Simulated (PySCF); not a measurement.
# Timings for C3H2BCl2F3O: PW91 and WP04

C3H2BCl2F3O (SMILES C=C(OC(F)(F)F)B(Cl)Cl) has 12 atoms, and is taken here as neutral and with spin multiplicity 1. An NMR calculation at the WP04/STO-3G level (60 basis functions) took 7.5 s in PySCF, on 1 thread of an Intel Xeon Platinum 8375C (Ice Lake). Every run below took under a minute.

Neighbour distances include: B–Cl 1.70 to 1.71 Å, C–F 1.33 to 1.34 Å, C–O 1.32 to 1.41 Å, C–C 1.33 Å. NMR calculations, computed with PySCF 2.14.0 (with in-house routines). Settings: density fitting. Hardware for each run: 1 thread of an Intel Xeon Platinum 8375C (Ice Lake).

| Method | Basis | Mean C shielding (ppm) | Mean H shielding (ppm) | HOMO–LUMO gap (eV) | Wall time | Notes |
| --- | --- | --- | --- | --- | --- | --- |
| PW91 | pcSseg-1 (194 functions) | 40.8 | 25.42 | 3.82 | 39 s |  |
| WP04 | STO-3G (60 functions) | 120.3 | 27.09 | 4.58 | 7.5 s | also field gradients and a triplet excitation |

No cost ratio is given, since the runs differ in settings.

Each time is the wall time of a single run on a host shared with other jobs, which makes it rough. Results belong to these settings; their convergence is not shown here.
